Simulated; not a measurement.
# What PBE0 and CCSD(T) cost for LiSiH2O

LiSiH2O has 5 atoms, and is taken here with a charge of +1 and with spin multiplicity 1. A run at the CCSD(T)/def2-TZVPP level (120 basis functions) finished in 23 s, on 1 thread of an AMD EPYC (Zen 3). Every run below took under a minute.

Neighbour distances: Si–O 1.53 Å, Li–O 1.79 Å, H–H 0.75 Å. No bond of normal length joins LiSiO and H2, which come within 2.08 Å. Single points, computed with an electronic-structure code. Each run used 1 thread of an AMD EPYC (Zen 3).
- PBE0 (def2-TZVPD, 118 functions; also forces): 10 s; energy −373.07525 hartree, HOMO–LUMO gap 7.37 eV
- CCSD(T) (def2-TZVPP, 120 functions; 6 frozen orbitals): 23 s; energy −372.72143 hartree, correlation energy −0.41838 hartree

No cost ratio is given, since the runs differ in settings. A busy host probably lengthened the run of PBE0/def2-TZVPD.

The CCSD(T)/def2-TZVPP run was launched with `dft run input.yaml --threads 1 --pin off --max-ram 2610MiB --events-out events.jsonl --progress --plain --runs-dir runs`.

Times are wall-clock times, each measured once on a shared host, where other jobs can slow it. The program was a development build of December 2026, and later builds may differ in speed. Unless noted, its times include a search for a lower state from other starts. The results hold for the settings shown, and need not be converged.
